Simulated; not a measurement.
How long does PBE0 take for Ag2Cu?

Ag2Cu has 3 atoms, and is taken here with a charge of −1 and with spin multiplicity 1. A run at the PBE0-D4/def2-TZVPD level (128 basis functions) finished in 1.3 s, on 4 threads of an Intel Xeon at 2.6 GHz. Every run below took under ten seconds.

Neighbour distances: Ag–Cu 2.47 Å. Single points, computed with an electronic-structure code. Settings: def2-TZVPD (128 functions); core potential. Each one ran with 4 threads of an Intel Xeon at 2.6 GHz.

Method     Energy (hartree)  HOMO–LUMO gap (eV)  Wall time  Notes
PBE-D4     −1934.39531       1.29                1.4 s      no search from other starts; started from an earlier run
r²SCAN-D4  −1934.67950       1.49                1.9 s      no search from other starts; started from an earlier run
PBE0-D4    −1934.33438       2.37                1.3 s

No ratio to PBE-D4 is drawn for r²SCAN-D4 or PBE0-D4, because of different settings or a start from an earlier run. The highest filled level lies above zero in at least one run, where the extra charge is then held only by the finite basis.

The PBE0-D4 run was launched with:
    dft run in.yaml --threads 4 --pin off --events-out ev --progress --plain --max-ram 3916MiB

Each time is the wall time of a single run on a shared host, where other jobs can slow it. The times of the program are those of a development build of December 2026. Unless noted, its times include a search for a lower state from other starts. Results belong to these settings; their convergence is not shown here.
